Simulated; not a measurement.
# Ta3Se12: results and run times by method

Ta3Se12 has 15 atoms, and is taken here with a charge of +1 and with spin multiplicity 1. A run at the B3LYP-D4/def2-SVP level (480 basis functions) needed 11 s, on one NVIDIA H100 GPU and 2 threads of an AMD EPYC 7R13 (Zen 3), building on an earlier run. Every run below took under a minute.

Neighbour distances: Ta–Ta 3.45 to 3.77 Å, Ta–Se 2.30 to 3.37 Å, Se–Se 2.34 to 2.86 Å. Single points, computed with an electronic-structure code. Settings: def2-SVP (480 functions); no search from other starts; density fitting; core potential; started from an earlier run. Each one ran with one NVIDIA H100 GPU and 2 threads of an AMD EPYC 7R13 (Zen 3).
- PBE-D4: 7.0 s; energy −28982.52078 hartree, HOMO–LUMO gap 0.11 eV
- r²SCAN-D4: 6.5 s; energy −28986.68531 hartree, HOMO–LUMO gap 0.14 eV
- B3LYP-D4: 11 s; energy −28987.09628 hartree, HOMO–LUMO gap 0.78 eV
- r²SCAN0-D4: 12 s; energy −28986.35000 hartree, HOMO–LUMO gap 0.99 eV
- r²SCANh-D4: 12 s; energy −28986.54845 hartree, HOMO–LUMO gap 0.46 eV

No ratio to PBE-D4 is drawn for the higher levels, because of a start from an earlier run.

The B3LYP-D4 run was launched with `dft run in.yaml --threads 2 --pin off --events-out ev --progress --plain --max-ram 32768MiB --backend cuda --devices 0, --max-vram 18GiB`.

Each time is the wall time of a single run on a host shared with other jobs, which makes it rough. Other jobs may have used the GPU too. The times of the program are those of a development build of December 2026. The results hold for the settings shown, and need not be converged.
